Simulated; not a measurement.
# The cost of calculations on C6H12O2

C6H12O2 has 20 atoms, and is taken here with a charge of +1 and with spin multiplicity 2. A run at the ωB97X/cc-pVDZ level (172 basis functions) took 56 s, on 2 threads of an AMD EPYC 7R13 (Zen 3). Every run below took under five minutes.

Neighbour distances: C–O 1.20 to 1.42 Å, C–C 1.51 to 1.53 Å, C–H 1.09 Å. Single point, run with an electronic-structure code. Settings: cc-pVDZ (172 functions); unrestricted. ωB97X took 56 s on 2 threads of an AMD EPYC 7R13 (Zen 3). Result: energy −385.88674 hartree.

Another geometry was used too. Neighbour distances: C–O 1.07 to 1.50 Å, C–C 1.57 to 1.66 Å, C–H 0.90 to 1.16 Å. The geometry need not be a minimum. Single point, computed with an electronic-structure code. Settings: def2-SVP (172 functions); restricted open-shell. r²SCANh-D3(BJ)-ATM took 2.9 min on 2 threads of an AMD EPYC 7R13 (Zen 3). Result: energy −385.22949 hartree.

The ωB97X/cc-pVDZ run was launched with `dft run in.yaml --threads 2 --pin off --events-out ev --progress --plain --max-ram 32768MiB --backend cpu`.

Times are wall-clock times, each measured once on a shared host, where other jobs can slow it. The times of the program are those of a development build of December 2026. Unless noted, its times include a search for a lower state from other starts. Results belong to these settings; their convergence is not shown here.
